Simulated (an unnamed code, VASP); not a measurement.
# The cost of calculations on TlIn

The system is a crystal of composition TlIn. A relaxation of cell and atoms at the r²SCAN level (4 atoms, 6×6×6 k mesh) took 32 s in the unnamed code, on 1 thread of an Arm Neoverse V2.

Starting cell: 4 atoms, space group Fd-3m, edges of 5.032 Å, angles of 60°, 22.53 Å³ per atom. Relaxation of cell and atoms, run with the unnamed code. Settings: plane waves to 500 eV with PAW; a 6×6×6 k mesh; no spin polarisation. r²SCAN took 32 s on 1 thread of an Arm Neoverse V2. Result: relaxed volume 28.17 Å³/atom, no gap.

Another cell: 4 atoms, space group Fd-3m, edges of 5.387 Å, angles of 60°, 27.63 Å³ per atom. Single point with fields on a grid, run with VASP 6.6.1. Settings: plane waves to 500 eV with PAW (In_d, Tl_d); an 8×8×8 k mesh; no spin polarisation; PBE. Result: no gap, pressure 2.5 GPa.

The r²SCAN run was launched with `dft run input.yaml --threads 1 --pin off --max-ram 2560MiB --backend cpu --events-out ev --progress --plain --runs-dir out`.

Each time is the wall time of a single run on a shared host, where other jobs can slow it. The unnamed code was a development build of December 2026, and later builds may differ in speed. Results belong to these settings; their convergence is not shown here.
